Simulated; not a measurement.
How long does PBE0 take for C2H15O5?

C2H15O5 (SMILES COC.O.O.O.[OH3+]) has 22 atoms, and is taken here with a charge of +1 and with spin multiplicity 1. A geometry optimisation at the PBE0-D4/def2-SVP level (173 basis functions) finished in 81 s, on 8 threads of an Intel Xeon at 2.5 GHz (Skylake/Cascade Lake). Every run below took under five minutes.

Neighbour distances at the start: C–O 1.43 Å, O–H 0.96 to 1.11 Å, C–H 1.09 Å. No bond of normal length joins its 5 pieces, which come within 1.30 Å. Geometry optimisation, run with an electronic-structure code. Settings: def2-SVP (173 functions). PBE0-D4 took 81 s on 8 threads of an Intel Xeon at 2.5 GHz (Skylake/Cascade Lake). Result: energy −460.29432 hartree.

Neighbour distances at the start: C–O 1.42 to 1.43 Å, O–H 0.96 to 1.06 Å, C–H 1.09 Å. No bond of normal length joins its 5 pieces, which come within 1.46 Å. Geometry optimisation, run with an electronic-structure code. Settings: def2-SVP (173 functions). PBE-D4 took 13 s on 8 threads of an Intel Xeon 6975P-C (Granite Rapids). Result: energy −460.26883 hartree.

The PBE0-D4 run was launched with:
    dft run input.yaml --threads 8 --pin off --max-ram 22528MiB --backend cpu --events-out ev --progress --plain --runs-dir out

Times are wall-clock times, each measured once on a host shared with other jobs, which makes it rough. The program was a development build of December 2026, and later builds may differ in speed. Unless noted, its times include a search for a lower state from other starts. Results belong to these settings; their convergence is not shown here.
